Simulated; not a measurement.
# C2HBGa at 2 levels of theory: results, times and hardware

C2HBGa has 5 atoms, and is taken here with a charge of +1 and with spin multiplicity 1. A run at the r²SCAN-D4/def2-SVP level (79 basis functions) needed 6.0 s, on 1 thread of an Intel Xeon at 2.5 GHz (Skylake/Cascade Lake). Every run below took under a minute.

Neighbour distances: Ga–C 2.46 Å, C–C 1.45 Å, B–C 1.41 to 1.46 Å, C–H 1.07 Å. Single points, computed with an electronic-structure code. Hardware for each run: 1 thread of an Intel Xeon at 2.5 GHz (Skylake/Cascade Lake).
- r²SCAN-D4 (def2-SVP, 79 functions; no search from other starts): 6.0 s; energy −2025.67116 hartree
- HF (STO-3G, 34 functions): 14 s; energy −2000.18637 hartree

No cost ratio is given, since the runs differ in settings. A busy host probably lengthened the runs of r²SCAN-D4/def2-SVP and HF/STO-3G.

The r²SCAN-D4/def2-SVP run was launched with `dft run input.yaml --threads 1 --pin off --max-ram 2610MiB --events-out events.jsonl --progress --plain --runs-dir runs`.

Times are wall-clock times, each measured once on a host shared with other jobs, which makes it rough. The times of the program are those of a development build of December 2026. Unless noted, its times include a search for a lower state from other starts. The results hold for the settings shown, and need not be converged.
